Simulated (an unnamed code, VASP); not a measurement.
Timings for SrSi6Sb2: PBE and HSE06

The system is a crystal of composition SrSi6Sb2. A run at the HSE06 level (9 atoms, 2×2×2 k mesh) took 4.4 min in VASP, with 1 MPI rank on an Intel Xeon Platinum 8488C (Sapphire Rapids).

Starting cell: 9 atoms, space group P-31m, edges of 6.117, 6.117 and 5.895 Å, angles of 90°, 90° and 60°, 21.22 Å³ per atom. Relaxation of the atoms, run with the unnamed code. Further output: DOS, Bader charges, populations and fields on a grid. Settings: plane waves to 420 eV with PAW; a 6×6×5 k mesh; no spin polarisation; started from an earlier run; PBE on 2 threads of an Intel Xeon 6975P-C (Granite Rapids). Result: no gap.

The cell is the same as at the start above. Single point with forces and stress, computed with VASP 6.6.1. Settings: plane waves to 400 eV with PAW (Sb, Si, Sr_sv); a 2×2×2 k mesh; no spin polarisation. HSE06 (PRECFOCK = Fast) took 4.4 min with 1 MPI rank on an Intel Xeon Platinum 8488C (Sapphire Rapids). Result: no gap, pressure 33.6 GPa, largest force 4.667 eV/Å.

The forces show that the atoms are well away from equilibrium. The time of HSE06 includes a first step with PBE, which took 19 s. A busy host probably lengthened the run of HSE06.

Each step of the HSE06 run was launched with:
    mpirun -np 1 vasp_std > vasp.out

Each time is the wall time of a single run on a shared host, where other jobs can slow it. The 2×2×2 mesh is coarse, and a denser one would cost more. The results hold for the settings shown, and need not be converged.
